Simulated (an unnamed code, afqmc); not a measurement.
# The cost of calculations on CGe2

CGe2 has 3 atoms, and is taken here as neutral and with spin multiplicity 3, which need not be its ground state.

Neighbour distances: Ge–Ge 2.48 Å, Ge–C 1.83 to 1.97 Å. Single points, run with the unnamed code. Each one ran with 1 thread of an Intel Xeon Platinum 8259CL (Cascade Lake).

| Method | Basis | Energy (hartree) | Correlation energy (hartree) | Wall time | Notes |
| --- | --- | --- | --- | --- | --- |
| PBE | cc-pVDZ (68 functions) | −4191.23635 | – | 15 s | unrestricted |
| r²SCAN | cc-pVDZ (68 functions) | −4191.85988 | – | 27 s | unrestricted |
| HF | cc-pVDZ (68 functions) | −4188.39707 | – | 15 s | unrestricted |
| B3LYP | cc-pVDZ (68 functions) | −4191.99320 | – | 12 s | unrestricted |
| PBE0 | cc-pVDZ (68 functions) | −4191.33196 | – | 8.5 s | unrestricted |
| ωB97M-V | cc-pVDZ (68 functions) | −4191.66265 | – | 31 s | unrestricted |
| B2PLYP | cc-pVDZ (68 functions) | −4191.03268 | – | 14 s | 29 frozen orbitals; unrestricted |
| MP2 | 6-31G (67 functions) | −4187.91388 | −0.15706 | 34 s | 29 frozen orbitals; unrestricted; also forces |
| RPA@PBE | cc-pVDZ (68 functions) | −4188.79704 | −0.45167 | 20 s | 29 frozen orbitals; unrestricted |
| MRCISD+Q(10,10) | cc-pVDZ (68 functions) | −4188.69486 | – | 2.5 min | frozen core; restricted open-shell |

No ratio to PBE/cc-pVDZ is drawn for the higher levels, because of different settings or searches for a lower state. ⟨S²⟩ of the unrestricted determinant reaches 2.29, against 2.00 for a pure spin state.

Another geometry was used too. No bond of normal length joins C, Ge and Ge, which come within 3.20 Å. The geometry need not be a minimum. Single point, computed with afqmc (an in-house AFQMC program). Settings: cc-pVDZ (68 functions); unrestricted; 12 correlated electrons; integrals made beforehand; AFQMC/HF (phaseless, with the HF trial state; statistical error 1.50 millihartree). Result: energy −4188.47495 hartree.

Another geometry was used too. Neighbour distances: Ge–Ge 2.48 Å, Ge–C 1.82 to 1.99 Å. The geometry need not be a minimum. Single points, computed with the unnamed code. Settings: cc-pVDZ (68 functions); unrestricted. Hardware for each run: 1 thread of an Intel Xeon Platinum 8259CL (Cascade Lake).

| Method | Energy (hartree) | Correlation energy (hartree) | Wall time | Notes |
| --- | --- | --- | --- | --- |
| PBE | −4191.23596 | – | 13 s |  |
| CCSD(T) | −4188.69469 | −0.29734 | 75 s | 29 frozen orbitals |

No cost ratio is given, because of searches for a lower state. ⟨S²⟩ of the unrestricted determinant reaches 2.23, against 2.00 for a pure spin state. The T1 diagnostic reaches 0.090, so coupled cluster is less dependable here than usual.

The AFQMC/HF/cc-pVDZ run was launched with `afqmc ham --method phaseless --trial hf --walkers 120 --populations 1 --least-time 40 --time-step 0.005 --steps-per-block 20 --equilibration-blocks 160 --max-blocks 600 --target-error 0.00252 --factor-cut 1e-05 --start spin_pure --seed 4964 --taylor-order 6`.

Times are wall-clock times, each measured once on a shared host, where other jobs can slow it. The unnamed code was a development build of December 2026, and later builds may differ in speed. Unless noted, its times include a search for a lower state from other starts. Results belong to these settings; their convergence is not shown here.
